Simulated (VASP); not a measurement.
# Ti11CO24 at 2 levels of theory: results, times and hardware

The system is a supercell of composition Ti11CO24. A run at the r²SCAN level (36 atoms, 3×3×2 k mesh) finished in 3.0 min in VASP, on one NVIDIA H100 GPU and 1 MPI rank on an Intel Xeon Platinum 8481C (Sapphire Rapids).

Cell: 36 atoms, edges of 6.494, 6.494 and 8.872 Å, angles of 90°, 10.39 Å³ per atom. Single points with forces and stress, computed with VASP 6.6.1. Settings: plane waves to 520 eV with PAW (C, O, Ti_sv); a 3×3×2 k mesh; no spin polarisation.
- PBE: 20 min with 1 MPI rank on an AMD EPYC 9R45 (Zen 5); gap 1.53 eV, pressure 0.1 GPa, largest force 0.113 eV/Å
- r²SCAN (also field gradients): 3.0 min on one NVIDIA H100 GPU and 1 MPI rank on an Intel Xeon Platinum 8481C (Sapphire Rapids); gap 1.86 eV, pressure −4.7 GPa, largest force 0.079 eV/Å

No ratio is drawn from the two times, since the runs differ in hardware and settings. From PBE to r²SCAN the gap goes from 1.53 to 1.86 eV. The time of r²SCAN includes a first step with PBE, which took 46 s. A busy host probably lengthened the run of PBE.

Each step of the r²SCAN run was launched with `mpirun -np 1 vasp_std > vasp.out`.

Times are wall-clock times, each measured once on a shared host, where other jobs can slow it. Gaps lie between the cell's highest filled and lowest empty level on the k mesh. Results belong to these settings; their convergence is not shown here.
